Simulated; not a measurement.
# What PBE and r²SCAN cost for Pt2Ni3

The system is a crystal of composition Pt2Ni3. A run at the r²SCAN level (5 atoms, 18×18×18 k mesh) took 14 min, on 4 threads of an Arm Neoverse V2.

Cell: 5 atoms, space group R-3m, edges of 10.623 Å, angles of 14.5°, 13.15 Å³ per atom. Single points with forces, stress and populations, computed with an electronic-structure code. Settings: spin-polarised.

| Method | Basis | k mesh | Gap (eV) | Pressure (GPa) | Largest force (eV/Å) | Net moment (μB) | Wall time | Hardware | Notes |
| --- | --- | --- | --- | --- | --- | --- | --- | --- | --- |
| LDA | PAW, 420 eV | 18×18×18 | none | −15.7 | 0.025 | 2.60 | 4.7 min | 4 threads, Intel Xeon at 2.7 GHz | also bands on a path, DOS, Bader charges and fields on a grid |
| PBE | PAW, 420 eV | 6×6×6 | none | −0.4 | 0.055 | 2.68 | 7.6 s | 4 threads, Arm Neoverse V2 |  |
| r²SCAN | PAW, 500 eV | 18×18×18 | none | −4.5 | 0.127 | 3.13 | 14 min | 4 threads, Arm Neoverse V2 | also bands on a path, DOS, Bader charges and fields on a grid |

No ratio to PBE is drawn for r²SCAN, since the runs differ in settings.

The r²SCAN run was launched with `dft run input.yaml --threads 4 --pin off --max-ram 8192MiB --backend cpu --events-out ev --progress --plain --runs-dir out`.

Each time is the wall time of a single run on a host shared with other jobs, which makes it rough. The times of the program are those of a development build of December 2026. With spin, its times can include a search for a lower state. The 6×6×6 mesh is coarse, and a denser one would cost more. Some runs may not have reached the lowest state. The results hold for the settings shown, and need not be converged.
